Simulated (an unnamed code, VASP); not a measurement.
# Ti4Ta4 at 2 levels of theory: results, times and hardware

The system is an interface cell of composition Ti4Ta4. A run at the r²SCAN level (8 atoms, 13×13×2 k mesh) needed 46 min in VASP, with 1 MPI rank on an Intel Xeon.

Cell: 8 atoms, edges of 2.816, 2.816 and 22.865 Å, angles of 70.8°, 70.8° and 109.5°. Single point with forces and stress, computed with VASP 6.6.1. Settings: plane waves to 440 eV with PAW (Ta_pv, Ti_sv); a 13×13×2 k mesh; no spin polarisation. r²SCAN took 46 min with 1 MPI rank on an Intel Xeon. Result: no gap, largest force 0.011 eV/Å.

The time of r²SCAN includes a first step with PBE, which took 12 min.

Another structure of this composition, at the start: 8 atoms, edges of 2.816, 2.816 and 22.777 Å, angles of 70.8°, 70.8° and 109.5°. Relaxation of the atoms and part of the cell, run with the unnamed code. Further output: populations and fields on a grid. Settings: plane waves to 500 eV with PAW; a 13×13×2 k mesh; no spin polarisation; r²SCAN. Result: no gap.

Another structure of this composition: 8 atoms, edges of 2.868, 2.868 and 25.961 Å, angles of 90°, 54.3° and 120°. Single point with forces, stress and fields on a grid, run with VASP 6.6.1. Settings: plane waves to 520 eV with PAW (Ta_pv, Ti_sv); a 12×12×2 k mesh; no spin polarisation. PBEsol took 15 min with 1 MPI rank on an Intel Xeon Platinum 8488C (Sapphire Rapids). Result: no gap, largest force 0.017 eV/Å.

Each step of the r²SCAN (VASP) run was launched with `mpirun -np 1 vasp_std > vasp.out`.

Each time is the wall time of a single run on a host shared with other jobs, which makes it rough. The results hold for the settings shown, and need not be converged.
